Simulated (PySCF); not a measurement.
# Timings for C5H6NO2: CAM-B3LYP and PBE0

C5H6NO2 (SMILES NCc1ccoc1[O-]) has 14 atoms, and is taken here with a charge of −1 and with spin multiplicity 1. An NMR calculation at the PBE0/pcSseg-1 level (166 basis functions) needed 23 s in PySCF, on 1 thread of an Arm Neoverse V1. Every run below took under a minute.

Neighbour distances include: C–O 1.24 to 1.41 Å, C–N 1.53 Å, C–C 1.34 to 1.55 Å, N–H 1.01 to 1.05 Å. TDDFT calculation with polarisability, computed with PySCF 2.14.0 (with in-house routines). Settings: def2-SVPD (214 functions); density fitting. CAM-B3LYP (5 singlets and 2 triplets) took 39 s on 1 thread of an Arm Neoverse V1. Result: lowest singlet excitation 3.75 eV, HOMO–LUMO gap 6.37 eV.

The geometry is the same as above. NMR calculation with field gradients, run with PySCF 2.14.0 (with in-house routines). Settings: pcSseg-1 (166 functions); density fitting. PBE0 took 23 s on 1 thread of an Arm Neoverse V1. Result: mean C shielding 76.1 ppm, mean H shielding 27.16 ppm, HOMO–LUMO gap 5.41 eV.

Times are wall-clock times, each measured once on a host shared with other jobs, which makes it rough. The results hold for the settings shown, and need not be converged.
